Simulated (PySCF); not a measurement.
# Timings for TmI2: PBE and B3LYP

TmI2 has 3 atoms, and is taken here with a charge of +1 and with spin multiplicity 1. A run at the B3LYP level (85 basis functions) needed 3.4 s in PySCF, on 2 threads of an Arm Neoverse V2, building on an earlier run. Every run below took under ten seconds.

Neighbour distances: Tm–I 2.70 Å. Single points with forces, run with PySCF 2.14.0. Settings: Tm lcecp-1-SVP with ECP58, I def2-SVP with ECP28 (85 functions); density fitting; 12 f electrons in the core, outside the multiplicity; started from an earlier run. Hardware for each run: 2 threads of an Arm Neoverse V2.
- PBE: 3.9 s; energy −634.08285 hartree, HOMO–LUMO gap 2.45 eV
- B3LYP: 3.4 s; energy −634.30341 hartree, HOMO–LUMO gap 3.58 eV

No cost ratio is given, because of a start from an earlier run.

The B3LYP run was launched with `OMP_NUM_THREADS=2 python run.py`.

Times are wall-clock times, each measured once on a host shared with other jobs, which makes it rough. The results hold for the settings shown, and need not be converged.
